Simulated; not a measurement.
# What HF and r²SCAN cost for C7H5NO

C7H5NO (SMILES C#Cc1cccn1C=O) has 14 atoms, and is taken here as neutral and with spin multiplicity 1. A run at the r²SCAN-D4/def2-SVP level (151 basis functions) took 6.0 s, on 2 threads of an Intel Xeon at 2.5 GHz (Skylake/Cascade Lake). Every run below took under ten seconds.

Neighbour distances: C–O 1.20 Å, C–N 1.37 to 1.39 Å, C–C 1.20 to 1.42 Å, C–H 1.05 to 1.11 Å. Single points, run with an electronic-structure code. Each one ran with 2 threads of an Intel Xeon at 2.5 GHz (Skylake/Cascade Lake).

| Method | Basis | Energy (hartree) | HOMO–LUMO gap (eV) | Wall time | Notes |
| --- | --- | --- | --- | --- | --- |
| r²SCAN-D4 | def2-SVP (151 functions) | −399.12936 | 3.43 | 6.0 s | no search from other starts |
| HF | STO-3G (50 functions) | −392.18658 | – | 1.2 s |  |

No cost ratio is given, since the runs differ in settings.

The r²SCAN-D4/def2-SVP run was launched with `dft run input.yaml --threads 2 --pin off --max-ram 5220MiB --events-out events.jsonl --progress --plain --runs-dir runs`.

Times are wall-clock times, each measured once on a host shared with other jobs, which makes it rough. The program was a development build of December 2026, and later builds may differ in speed. Unless noted, its times include a search for a lower state from other starts. Results belong to these settings; their convergence is not shown here.
